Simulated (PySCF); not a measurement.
The cost of calculations on C11H17N

C11H17N (SMILES N#CC1CCCC2(CCCC2)C1) has 29 atoms, and is taken here as neutral and with spin multiplicity 1. An NMR calculation at the PBE0/pcSseg-1 level (289 basis functions) needed 84 s in PySCF, on 2 threads of an Intel Xeon Platinum 8488C (Sapphire Rapids). Every run below took under five minutes.

Neighbour distances: C–N 1.16 Å, C–C 1.46 to 1.56 Å, C–H 1.10 to 1.11 Å. NMR calculations, computed with PySCF 2.14.0 (with in-house routines). Settings: pcSseg-1 (289 functions); density fitting. Hardware for each run: 2 threads of an Intel Xeon Platinum 8488C (Sapphire Rapids).

Method  Mean C shielding (ppm)  Mean H shielding (ppm)  HOMO–LUMO gap (eV)  Wall time  Notes
PBE     134.8                   29.56                   6.90                1.7 min
PBE0    140.8                   29.72                   9.17                84 s       also field gradients

No ratio is drawn from the two times, since the runs differ in settings.

Times are wall-clock times, each measured once on a shared host, where other jobs can slow it. The results hold for the settings shown, and need not be converged.
